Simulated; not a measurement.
# The cost of calculations on In2Si30C32

The system is a supercell of composition In2Si30C32. A run at the HSE06 level (64 atoms, 1×1×1 shifted k mesh) took 17 s, on one NVIDIA H100 GPU and 4 threads of an AMD EPYC 7R13 (Zen 3). Every run below took under a minute.

Cell: 64 atoms, edges of 8.714 Å, angles of 90°, 10.34 Å³ per atom. Single point with forces, populations, fields on a grid and analysis of states, computed with an electronic-structure code. Settings: plane waves to 420 eV with PAW; a 1×1×1 shifted k mesh; no spin polarisation; symmetry off. HSE06 took 17 s on one NVIDIA H100 GPU and 4 threads of an AMD EPYC 7R13 (Zen 3). Result: largest force 0.152 eV/Å.

At one k point in this cell, the results of HSE06 may be off.

Starting cell: 64 atoms, edges of 8.714 Å, angles of 90°, 10.34 Å³ per atom. Its atoms' positions may differ from those above. Relaxation of the atoms, computed with an electronic-structure code. Further output: populations. Settings: plane waves to 420 eV with PAW; a 1×1×1 shifted k mesh; no spin polarisation; symmetry off. PBEsol took 10 s on one NVIDIA H100 GPU and 4 threads of an AMD EPYC 7R13 (Zen 3). Result: gap 0.16 eV.

The HSE06 run was launched with `dft run in.yaml --threads 4 --pin off --max-ram 42750MiB --runs-dir r --events-out ev --progress --plain --backend cuda --devices 0, --max-vram 37GiB`.

Times are wall-clock times, each measured once on a shared host, where other jobs can slow it. Other jobs may have used the GPU too. The times of the program are those of a development build of December 2026. Gaps lie between the cell's highest filled and lowest empty level on the k mesh. The 1×1×1 mesh is coarse, and a denser one would cost more. Results belong to these settings; their convergence is not shown here.
